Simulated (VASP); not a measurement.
# The cost of calculations on Sc7As

The system is a crystal of composition Sc7As. A run at the r²SCAN level (8 atoms, 12×12×2 k mesh) needed 32 min in VASP, with 1 MPI rank on an Intel Xeon.

Cell: 8 atoms, space group P-6m2, edges of 3.400, 3.400 and 19.263 Å, angles of 90°, 90° and 120°, 24.11 Å³ per atom. Single points with forces and stress, computed with VASP 6.6.1. Settings: a 12×12×2 k mesh; no spin polarisation.

| Method | Basis | Gap (eV) | Pressure (GPa) | Largest force (eV/Å) | Wall time | Hardware | Notes |
| --- | --- | --- | --- | --- | --- | --- | --- |
| PBE | PAW (As, Sc_sv), 520 eV | none | 0.1 | 0.028 | 9.5 min | 1 MPI rank, Intel Xeon 6975P-C (Granite Rapids) | also fields on a grid |
| r²SCAN | PAW (As, Sc_sv), 550 eV | none | 0.6 | 0.226 | 32 min | 1 MPI rank, Intel Xeon |  |

No ratio is drawn from the two times, since the runs differ in hardware and settings. The time of r²SCAN includes a first step with PBE, which took 9.1 min.

Each step of the r²SCAN run was launched with `mpirun -np 1 vasp_std > vasp.out`.

Each time is the wall time of a single run on a shared host, where other jobs can slow it. The results hold for the settings shown, and need not be converged.
